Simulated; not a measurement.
Timings for TaSi6: PBE, CCSD(T) and more

TaSi6 has 7 atoms, and is taken here with a charge of +1 and with spin multiplicity 1. A run at the CCSD(T)/def2-SVP level (140 basis functions) took 19 s, on 4 threads of an Arm Neoverse V2, building on an earlier run. Every run below took under a minute.

Neighbour distances: Ta–Si 2.47 to 3.06 Å, Si–Si 2.37 to 2.70 Å. Single points, run with an electronic-structure code. Settings: no search from other starts; core potential; started from an earlier run. Each run used 4 threads of an Arm Neoverse V2.

Method     Basis                      Energy (hartree)  Correlation energy (hartree)  HOMO–LUMO gap (eV)  Wall time  Notes
PBE-D4     def2-TZVP (262 functions)  −1792.96115       –                             1.25                6.5 s      also forces
r²SCAN-D4  def2-TZVP (262 functions)  −1793.62925       –                             1.55                13 s
LC-ωPBE    def2-TZVP (262 functions)  −1793.08340       –                             6.81                8.5 s
PBE0-D4    def2-TZVP (262 functions)  −1793.03694       –                             2.83                12 s
ωB97M-V    def2-TZVP (262 functions)  −1793.53239       –                             6.42                28 s
B2PLYP     def2-TZVP (262 functions)  −1792.90966       –                             –                   17 s       30 frozen orbitals
MP2        def2-TZVP (262 functions)  −1790.74214       −1.09562                      –                   9.0 s      30 frozen orbitals
CCSD(T)    def2-SVP (140 functions)   −1789.95675       −0.93963                      –                   19 s       30 frozen orbitals

No ratio to PBE-D4/def2-TZVP is drawn for the higher levels, since the runs differ in settings.

The CCSD(T)/def2-SVP run was launched with:
    dft run in.yaml --threads 4 --pin off --events-out ev --progress --plain --max-ram 4787MiB

Times are wall-clock times, each measured once on a shared host, where other jobs can slow it. The program was a development build of December 2026, and later builds may differ in speed. Results belong to these settings; their convergence is not shown here.
